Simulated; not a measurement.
# InSi2H9O at 2 levels of theory: results, times and hardware

InSi2H9O has 13 atoms, and is taken here as neutral and with spin multiplicity 1. A run at the r²SCAN-D4/def2-SVP level (121 basis functions) needed 2.7 s, on 2 threads of an Arm Neoverse V2.

Neighbour distances include: In–Si 2.61 Å, In–O 2.55 Å, In–H 1.85 Å, Si–H 1.48 Å. Single points, computed with an electronic-structure code. Each run used 2 threads of an Arm Neoverse V2.
- r²SCAN-D4 (def2-SVP, 121 functions; no search from other starts; core potential): 2.7 s; energy −849.46302 hartree, HOMO–LUMO gap 4.18 eV
- HF (STO-3G, 59 functions): 0.56 s; energy −6333.16082 hartree

No ratio is drawn from the two times, since the runs differ in settings.

The r²SCAN-D4/def2-SVP run was launched with `dft run input.yaml --threads 2 --pin off --max-ram 5220MiB --events-out events.jsonl --progress --plain --runs-dir runs`.

Each time is the wall time of a single run on a shared host, where other jobs can slow it. The program was a development build of December 2026, and later builds may differ in speed. Unless noted, its times include a search for a lower state from other starts. Results belong to these settings; their convergence is not shown here.
